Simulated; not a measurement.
# What PBE and CCSD(T) cost for CH7BrO2Si2

CH7BrO2Si2 (SMILES CO[SiH](Br)O[SiH3]) has 13 atoms, and is taken here as neutral and with spin multiplicity 1. A run at the CCSD(T)/def2-TZVPP level (323 basis functions) needed 17 s, on one NVIDIA H100 GPU and 2 threads of an AMD EPYC 7R13 (Zen 3).

Neighbour distances include: Si–Br 2.23 Å, Si–O 1.61 to 1.65 Å, C–O 1.41 Å, Si–H 1.47 to 1.48 Å. Single points, computed with an electronic-structure code. Each run used one NVIDIA H100 GPU and 2 threads of an AMD EPYC 7R13 (Zen 3).

| Method | Basis | Energy (hartree) | Correlation energy (hartree) | HOMO–LUMO gap (eV) | Dipole (D) | Wall time | Notes |
| --- | --- | --- | --- | --- | --- | --- | --- |
| PBE-D4 | def2-TZVPP (323 functions) | −3345.28150 | – | 6.33 | 1.25 | 8.0 s | also forces |
| r²SCAN-D4 | def2-TZVPP (323 functions) | −3346.02553 | – | 7.11 | 1.31 | 8.5 s | also forces |
| B3LYP-D4 | def2-TZVPP (323 functions) | −3346.28347 | – | 8.15 | 1.28 | 8.5 s | also forces |
| PBE0-D4 | def2-TZVPP (323 functions) | −3345.44044 | – | 8.63 | – | 7.0 s |  |
| ωB97X-V | def2-TZVPP (323 functions) | −3345.80125 | – | 13.05 | – | 12 s |  |
| B2PLYP | def2-TZVPP (323 functions) | −3345.43189 | – | – | – | 6.5 s | 22 frozen orbitals |
| MP2 | def2-QZVPP (610 functions) | −3343.87998 | −1.54492 | – | – | 10 s | 22 frozen orbitals |
| CCSD(T) | def2-TZVPP (323 functions) | −3343.50487 | −1.24792 | – | – | 17 s | 22 frozen orbitals |

No ratio to PBE-D4/def2-TZVPP is drawn for the higher levels, because of different settings or a GPU on a shared host.

The CCSD(T)/def2-TZVPP run was launched with `dft run in.yaml --threads 2 --pin off --events-out ev --progress --plain --max-ram 32768MiB --backend cuda --devices 0, --max-vram 18GiB`.

Times are wall-clock times, each measured once on a shared host, where other jobs can slow it. Other jobs may have used the GPU too. The program was a development build of December 2026, and later builds may differ in speed. Unless noted, its times include a search for a lower state from other starts. The results hold for the settings shown, and need not be converged.
